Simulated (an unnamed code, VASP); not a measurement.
# Li2ScCPO7: results and run times by method

The system is a periodic cell of composition Li2ScCPO7. A run at the r²SCAN level (24 atoms, 4×3×3 k mesh) needed 73 s in the unnamed code, on 1 thread of an Intel Xeon Platinum 8488C (Sapphire Rapids).

Cell: 24 atoms, space group P2_1/m, edges of 5.023, 6.577 and 8.604 Å, angles of 90°, 91° and 90°, 11.84 Å³ per atom. Single points with forces, stress, populations and field gradients, run with the unnamed code. Settings: a 4×3×3 k mesh; no spin polarisation. Hardware for each run: 1 thread of an Intel Xeon Platinum 8488C (Sapphire Rapids).
- PBE (plane waves to 420 eV with PAW; also fields on a grid): 41 s; gap 4.50 eV, pressure −0.3 GPa, largest force 0.518 eV/Å
- r²SCAN (plane waves to 500 eV with PAW): 73 s; gap 5.01 eV, pressure −4.4 GPa, largest force 1.070 eV/Å

No ratio is drawn from the two times, since the runs differ in settings. The forces show that the atoms are well away from equilibrium.

The cell is the same as above. Single point with forces, stress and field gradients, run with VASP 6.6.1. Settings: plane waves to 720 eV with PAW (C, Li_sv, O, P, Sc_sv); a 4×3×3 k mesh; no spin polarisation. r²SCAN result: gap 5.04 eV, pressure −4.3 GPa, largest force 0.719 eV/Å.

The forces show that the atoms are well away from equilibrium.

The r²SCAN (unnamed code) run was launched with `dft run input.yaml --threads 1 --pin off --max-ram 2560MiB --backend cpu --events-out ev --progress --plain --runs-dir out`.

Times are wall-clock times, each measured once on a shared host, where other jobs can slow it. The unnamed code was a development build of December 2026, and later builds may differ in speed. Gaps are read on the k mesh, which can miss the band edges. Results belong to these settings; their convergence is not shown here.
